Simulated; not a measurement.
# Timings for MgAlH2OF: PBE, CCSD(T) and more

MgAlH2OF has 6 atoms, and is taken here as neutral and with spin multiplicity 1. A run at the CCSD(T)/def2-TZVPP level (164 basis functions) finished in 54 s, on 2 threads of an Arm Neoverse V2. Every run below took under a minute.

Neighbour distances: Mg–Al 2.95 Å, Mg–F 1.83 Å, Mg–O 2.14 Å, O–H 0.96 to 0.98 Å. Single points, run with an electronic-structure code. Settings: def2-TZVPP (164 functions). Each one ran with 2 threads of an Arm Neoverse V2.

| Method | Energy (hartree) | Correlation energy (hartree) | HOMO–LUMO gap (eV) | Wall time | Notes |
| --- | --- | --- | --- | --- | --- |
| PBE-D4 | −618.48025 | – | – | 1.6 s |  |
| r²SCAN-D4 | −618.77069 | – | – | 3.0 s |  |
| B3LYP-D4 | −618.96459 | – | – | 2.1 s |  |
| PBE0-D4 | −618.51611 | – | 2.42 | 2.0 s |  |
| ωB97M-V | −618.83449 | – | – | 8.5 s |  |
| CCSD(T) | −617.94064 | −0.81377 | – | 54 s | 8 frozen orbitals |

At the same numerical settings on the same kind of machine, r²SCAN-D4 took about 1.9 times as long as PBE-D4, ωB97M-V about 5.3 times and CCSD(T) about 34 times.

The CCSD(T) run was launched with `dft run in.yaml --threads 2 --pin off --events-out ev --progress --plain --max-ram 4352MiB`.

Each time is the wall time of a single run on a host shared with other jobs, which makes it rough. The program was a development build of December 2026, and later builds may differ in speed. Unless noted, its times include a search for a lower state from other starts. Results belong to these settings; their convergence is not shown here.
